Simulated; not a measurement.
# The cost of calculations on ZnSiH2Se

ZnSiH2Se (SMILES [SiH]1=[Se+][ZnH-]1) has 5 atoms, and is taken here as neutral and with spin multiplicity 1. A run at the r²SCAN-D4/def2-SVP level (91 basis functions) took 4.2 s, on 1 thread of an Arm Neoverse V1. Every run below took under ten seconds.

Neighbour distances include: Zn–Se 2.32 Å, Si–Se 2.30 Å, Zn–Si 2.64 Å, Zn–H 1.48 Å. Single points, computed with an electronic-structure code. Each one ran with 1 thread of an Arm Neoverse V1.

| Method | Basis | Energy (hartree) | Wall time | Notes |
| --- | --- | --- | --- | --- |
| r²SCAN-D4 | def2-SVP (91 functions) | −4470.95714 | 4.2 s | no search from other starts |
| HF | STO-3G (47 functions) | −4417.50739 | 4.8 s |  |

No cost ratio is given, since the runs differ in settings.

The r²SCAN-D4/def2-SVP run was launched with `dft run input.yaml --threads 1 --pin off --max-ram 2610MiB --events-out events.jsonl --progress --plain --runs-dir runs`.

Each time is the wall time of a single run on a shared host, where other jobs can slow it. The times of the program are those of a development build of December 2026. Unless noted, its times include a search for a lower state from other starts. Results belong to these settings; their convergence is not shown here.
